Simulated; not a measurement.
The cost of calculations on C5H6BN

C5H6BN (SMILES Bc1ccncc1) has 13 atoms, and is taken here as neutral and with spin multiplicity 1. A run at the CCSD(T)/def2-SVP level (128 basis functions) finished in 9.3 s, on 2 threads of an Intel Xeon 6975P-C (Granite Rapids).

Neighbour distances include: C–N 1.34 Å, C–C 1.40 to 1.41 Å, B–C 1.55 Å, C–H 1.09 to 1.10 Å. Single points, computed with an electronic-structure code. Each one ran with 2 threads of an Intel Xeon 6975P-C (Granite Rapids).

Method   Basis                       Energy (hartree)  Correlation energy (hartree)  Wall time  Notes
MP2      def2-TZVPP (301 functions)  −273.11810        −1.07603                      8.7 s      7 frozen orbitals
CCSD(T)  def2-SVP (128 functions)    −272.71332        −0.96985                      9.3 s      7 frozen orbitals

No cost ratio is given, since the runs differ in settings.

Another geometry was used too. Neighbour distances include: C–N 1.32 Å, C–C 1.38 to 1.40 Å, B–C 1.55 Å, C–H 1.08 Å. Single point, run with an electronic-structure code. Settings: def2-SVP (128 functions); no search from other starts. r²SCAN-D4 took 1.5 s on 2 threads of an Intel Xeon 6975P-C (Granite Rapids). Result: energy −273.34619 hartree, HOMO–LUMO gap 3.03 eV.

The CCSD(T)/def2-SVP run was launched with:
    dft run input.yaml --threads 2 --pin off --max-ram 5220MiB --events-out events.jsonl --progress --plain --runs-dir runs

Each time is the wall time of a single run on a host shared with other jobs, which makes it rough. The times of the program are those of a development build of December 2026. Unless noted, its times include a search for a lower state from other starts. The results hold for the settings shown, and need not be converged.
